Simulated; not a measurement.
# Timings for Sn3Si3: PBE, CCSD(T) and more

Sn3Si3 has 6 atoms, and is taken here as neutral and with spin multiplicity 1. A run at the CCSD(T)/def2-SVP level (132 basis functions) took 20 s, on 4 threads of an Intel Xeon Platinum 8259CL (Cascade Lake), building on an earlier run. Every run below took under a minute.

Neighbour distances: Sn–Sn 2.93 Å, Sn–Si 2.65 to 3.04 Å, Si–Si 2.33 to 2.40 Å. Single points, run with an electronic-structure code. Settings: no search from other starts; core potential; started from an earlier run. Each one ran with 4 threads of an Intel Xeon Platinum 8259CL (Cascade Lake).

| Method | Basis | Energy (hartree) | Correlation energy (hartree) | HOMO–LUMO gap (eV) | Dipole (D) | Wall time | Notes |
| --- | --- | --- | --- | --- | --- | --- | --- |
| PBE-D4 | def2-TZVP (261 functions) | −1511.11380 | – | 1.70 | 0.65 | 5.0 s | also forces |
| r²SCAN-D4 | def2-TZVP (261 functions) | −1511.68112 | – | 1.87 | – | 8.5 s |  |
| PBE0-D4 | def2-TZVP (261 functions) | −1511.18956 | – | 3.08 | – | 9.0 s |  |
| ωB97X-V | def2-TZVP (261 functions) | −1511.25531 | – | 6.56 | – | 20 s |  |
| B2PLYP | def2-TZVP (261 functions) | −1510.53236 | – | – | – | 18 s | 27 frozen orbitals |
| CCSD(T) | def2-SVP (132 functions) | −1507.23533 | −0.66911 | – | – | 20 s | 27 frozen orbitals |

No ratio to PBE-D4/def2-TZVP is drawn for the higher levels, since the runs differ in settings.

The CCSD(T)/def2-SVP run was launched with `dft run in.yaml --threads 4 --pin off --events-out ev --progress --plain --max-ram 4787MiB`.

Each time is the wall time of a single run on a host shared with other jobs, which makes it rough. The times of the program are those of a development build of December 2026. Results belong to these settings; their convergence is not shown here.
